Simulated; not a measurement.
# The cost of calculations on NiN2H8

NiN2H8 has 11 atoms, and is taken here with a charge of −1 and with spin multiplicity 2. A run at the PBE0-D4/def2-TZVPD level (194 basis functions) needed 10 s, on 2 threads of an Intel Xeon 6975P-C (Granite Rapids), building on an earlier run. Every run below took under a minute.

Neighbour distances: Ni–N 1.92 Å, Ni–H 1.56 Å, N–H 1.02 Å. Single points, computed with an electronic-structure code. Settings: def2-TZVPD (194 functions); unrestricted; no search from other starts; started from an earlier run. Each run used 2 threads of an Intel Xeon 6975P-C (Granite Rapids).
- PBE-D4: 4.8 s; energy −1622.32673 hartree
- r²SCAN-D4: 8.0 s; energy −1622.61090 hartree
- PBE0-D4: 10 s; energy −1622.29903 hartree

No ratio to PBE-D4 is drawn for r²SCAN-D4 or PBE0-D4, because of a start from an earlier run. The highest filled level lies above zero in at least one run, where the extra charge is then held only by the finite basis.

The PBE0-D4 run was launched with `dft run in.yaml --threads 2 --pin off --events-out ev --progress --plain --max-ram 4352MiB`.

Times are wall-clock times, each measured once on a shared host, where other jobs can slow it. The times of the program are those of a development build of December 2026. Results belong to these settings; their convergence is not shown here.
